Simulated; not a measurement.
# AlSnH4: results and run times by method

AlSnH4 has 6 atoms, and is taken here as neutral and with spin multiplicity 2. A run at the CCSD(T)/def2-TZVPP level (148 basis functions) needed 87 s, on 2 threads of an Arm Neoverse V1. Every run below took under five minutes.

Neighbour distances: Al–Sn 2.85 Å, Sn–H 1.77 to 1.94 Å, Al–H 1.60 to 1.75 Å. Single points, run with an electronic-structure code. Settings: def2-TZVPP (148 functions); unrestricted; core potential. Each one ran with 2 threads of an Arm Neoverse V1.

| Method | Energy (hartree) | Correlation energy (hartree) | Wall time | Notes |
| --- | --- | --- | --- | --- |
| PBE-D4 | −458.93986 | – | 3.6 s |  |
| r²SCAN-D4 | −459.13659 | – | 8.0 s |  |
| B3LYP-D4 | −459.19379 | – | 3.9 s |  |
| PBE0-D4 | −458.97278 | – | 4.3 s |  |
| ωB97M-V | −458.99402 | – | 15 s |  |
| CCSD(T) | −457.99307 | −0.44219 | 87 s | 9 frozen orbitals |

No ratio to PBE-D4 is drawn for the higher levels, because of different settings or searches for a lower state.

The CCSD(T) run was launched with `dft run in.yaml --threads 2 --pin off --events-out ev --progress --plain --max-ram 4352MiB`.

Each time is the wall time of a single run on a shared host, where other jobs can slow it. The program was a development build of December 2026, and later builds may differ in speed. Unless noted, its times include a search for a lower state from other starts. The results hold for the settings shown, and need not be converged.
